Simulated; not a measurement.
# C4H3ClN2 at 3 levels of theory: results, times and hardware

C4H3ClN2 (SMILES Clc1cncnc1) has 10 atoms, and is taken here as neutral and with spin multiplicity 1. A run at the CCSD(T)/def2-SVP level (117 basis functions) took 14 s, on 2 threads of an Intel Xeon at 2.7 GHz.

Neighbour distances: C–Cl 1.74 Å, C–N 1.33 Å, C–C 1.40 Å, C–H 1.10 Å. Single points, computed with an electronic-structure code. Each one ran with 2 threads of an Intel Xeon at 2.7 GHz.
- MP2 (def2-TZVPP, 270 functions; 11 frozen orbitals): 11 s; energy −722.90708 hartree, correlation energy −1.19657 hartree
- CCSD(T) (def2-SVP, 117 functions; 11 frozen orbitals): 14 s; energy −722.29161 hartree, correlation energy −1.03667 hartree

No cost ratio is given, since the runs differ in settings.

Another geometry was used too. Neighbour distances: C–Cl 1.72 Å, C–N 1.32 Å, C–C 1.39 Å, C–H 1.08 Å. Single point, computed with an electronic-structure code. Settings: def2-SVP (117 functions); no search from other starts. r²SCAN-D4 took 2.6 s on 2 threads of an Arm Neoverse V2. Result: energy −723.40431 hartree, HOMO–LUMO gap 3.96 eV.

The CCSD(T)/def2-SVP run was launched with `dft run input.yaml --threads 2 --pin off --max-ram 4350MiB --events-out events.jsonl --progress --plain --runs-dir runs`.

Times are wall-clock times, each measured once on a host shared with other jobs, which makes it rough. The times of the program are those of a development build of December 2026. Unless noted, its times include a search for a lower state from other starts. The results hold for the settings shown, and need not be converged.
